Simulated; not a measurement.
# What PBE and CCSD(T) cost for BSi2H6

BSi2H6 has 9 atoms, and is taken here with a charge of −1 and with spin multiplicity 1. A run at the CCSD(T)/def2-TZVPPD level (235 basis functions) finished in 27 s, on 2 threads of an AMD EPYC 9R45 (Zen 5). Every run below took under a minute.

Neighbour distances: Si–Si 2.30 Å, B–Si 2.03 Å, Si–H 1.50 Å, B–H 1.21 Å. Single points, run with an electronic-structure code. Settings: def2-TZVPPD (235 functions). Each one ran with 2 threads of an AMD EPYC 9R45 (Zen 5).

| Method | Energy (hartree) | Correlation energy (hartree) | HOMO–LUMO gap (eV) | Wall time | Notes |
| --- | --- | --- | --- | --- | --- |
| PBE-D4 | −607.12772 | – | – | 1.2 s |  |
| r²SCAN-D4 | −607.39883 | – | – | 2.0 s |  |
| B3LYP-D4 | −607.53365 | – | – | 1.6 s |  |
| PBE0-D4 | −607.19266 | – | 4.71 | 1.6 s |  |
| ωB97M-V | −607.38863 | – | – | 4.6 s |  |
| CCSD(T) | −606.49562 | −0.47087 | – | 27 s | 11 frozen orbitals |

On like hardware and at like settings, r²SCAN-D4 took about 1.6 times as long as PBE-D4, ωB97M-V about 3.7 times and CCSD(T) about 21 times.

The CCSD(T) run was launched with `dft run in.yaml --threads 2 --pin off --events-out ev --progress --plain --max-ram 4352MiB`.

Each time is the wall time of a single run on a host shared with other jobs, which makes it rough. The program was a development build of December 2026, and later builds may differ in speed. Unless noted, its times include a search for a lower state from other starts. Results belong to these settings; their convergence is not shown here.
